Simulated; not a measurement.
# Timings for B2SiH4ClF: LDA, CCSD(T) and more

B2SiH4ClF (SMILES B[SiH](F)BCl) has 9 atoms, and is taken here as neutral and with spin multiplicity 1. A run at the CCSD(T)/def2-TZVPP level (233 basis functions) took 77 s, on 4 threads of an Arm Neoverse V2.

Neighbour distances include: Si–F 1.61 Å, B–Cl 1.74 Å, B–Si 2.00 to 2.02 Å, Si–H 1.49 Å. Single points, run with an electronic-structure code. Each one ran with 4 threads of an Arm Neoverse V2.

| Method | Basis | Energy (hartree) | Correlation energy (hartree) | HOMO–LUMO gap (eV) | Dipole (D) | Wall time | Notes |
| --- | --- | --- | --- | --- | --- | --- | --- |
| LDA | def2-TZVPP (233 functions) | −897.87749 | – | 2.60 | – | 1.0 s |  |
| revPBE-D4 | def2-TZVPP (233 functions) | −901.58570 | – | 2.81 | – | 1.6 s |  |
| B97M-V | def2-TZVPP (233 functions) | −901.55831 | – | 3.24 | – | 7.5 s |  |
| r²SCAN-D4 | def2-TZVPP (233 functions) | −901.62993 | – | 3.25 | 0.92 | 3.7 s | also forces |
| CAM-B3LYP-D4 | def2-TZVPP (233 functions) | −901.73125 | – | 7.34 | – | 2.7 s |  |
| HSE06-D4 | def2-TZVPP (233 functions) | −901.30126 | – | 4.10 | – | 2.5 s |  |
| PBE0-D4 | def2-TZVPP (233 functions) | −901.32404 | – | 4.88 | – | 2.3 s |  |
| PBE-QIDH | def2-TZVPP (233 functions) | −901.12948 | – | – | – | 4.1 s | 13 frozen orbitals |
| MP2 | def2-QZVPP (431 functions) | −900.54734 | −0.81297 | – | – | 14 s | 13 frozen orbitals |
| RPA@PBE | def2-TZVPP (233 functions) | −900.92156 | −1.28055 | – | – | 3.8 s | 13 frozen orbitals |
| CCSD(T) | def2-TZVPP (233 functions) | −900.53821 | −0.83258 | – | – | 77 s | 13 frozen orbitals |

On like hardware and at like settings, PBE-QIDH/def2-TZVPP took about 4.1 times as long as LDA/def2-TZVPP, RPA@PBE/def2-TZVPP about 3.8 times and CCSD(T)/def2-TZVPP about 77 times. No ratio to LDA/def2-TZVPP is drawn for r²SCAN-D4/def2-TZVPP or MP2/def2-QZVPP, since the runs differ in settings.

Each time is the wall time of a single run on a host shared with other jobs, which makes it rough. The times of the program are those of a development build of December 2026. Unless noted, its times include a search for a lower state from other starts. Results belong to these settings; their convergence is not shown here.
